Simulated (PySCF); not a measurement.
# C3H8BNO at 5 levels of theory: results, times and hardware

C3H8BNO (SMILES C[O+](C)[BH2-]C#N) has 14 atoms, and is taken here as neutral and with spin multiplicity 1. An NMR calculation at the B3LYP/pcSseg-1 level (142 basis functions) finished in 11 s in PySCF, on 1 thread of an Arm Neoverse V1. Every run below took under a minute.

Neighbour distances include: C–O 1.42 to 1.43 Å, B–O 1.62 Å, C–N 1.16 Å, B–C 1.57 Å. NMR calculations, computed with PySCF 2.14.0 (with in-house routines). Settings: pcSseg-1 (142 functions); density fitting. Hardware for each run: 1 thread of an Arm Neoverse V1.

| Method | Mean C shielding (ppm) | Mean H shielding (ppm) | HOMO–LUMO gap (eV) | Wall time |
| --- | --- | --- | --- | --- |
| KT2 | 98.2 | 27.71 | 5.75 | 18 s |
| PBE | 91.1 | 27.74 | 5.85 | 18 s |
| B3LYP | 90.6 | 27.98 | 7.79 | 11 s |
| LC-ωPBE | 98.3 | 27.93 | 13.41 | 24 s |
| PBE0 | 95.5 | 27.85 | 8.24 | 13 s |

At the same numerical settings on the same kind of machine, B3LYP took about 0.58 times as long as PBE. A ratio under one can come from fewer iterations or a quieter host. No ratio to PBE is drawn for LC-ωPBE or PBE0, because of possibly different loads on the hosts.

Times are wall-clock times, each measured once on a shared host, where other jobs can slow it. The results hold for the settings shown, and need not be converged.
